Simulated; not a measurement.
What HF and r²SCAN cost for B2SiH2OF

B2SiH2OF (SMILES O=[Si]BBF) has 7 atoms, and is taken here as neutral and with spin multiplicity 2. A run at the r²SCAN-D4/def2-SVP level (84 basis functions) needed 8.4 s, on 1 thread of an Arm Neoverse N1. Every run below took under ten seconds.

Neighbour distances include: Si–O 1.51 Å, B–Si 1.87 Å, B–F 1.35 Å, B–B 1.65 Å. Single points, computed with an electronic-structure code. Settings: unrestricted. Each one ran with 1 thread of an Arm Neoverse N1.

Method     Basis                    Energy (hartree)  Wall time  Notes
r²SCAN-D4  def2-SVP (84 functions)  −515.03852        8.4 s      no search from other starts
HF         STO-3G (31 functions)    −507.31334        1.4 s

No cost ratio is given, since the runs differ in settings. ⟨S²⟩ of the unrestricted determinant reaches 1.02, against 0.75 for a pure spin state.

The r²SCAN-D4/def2-SVP run was launched with:
    dft run input.yaml --threads 1 --pin off --max-ram 2610MiB --events-out events.jsonl --progress --plain --runs-dir runs

Times are wall-clock times, each measured once on a host shared with other jobs, which makes it rough. The times of the program are those of a development build of December 2026. Unless noted, its times include a search for a lower state from other starts. The results hold for the settings shown, and need not be converged.
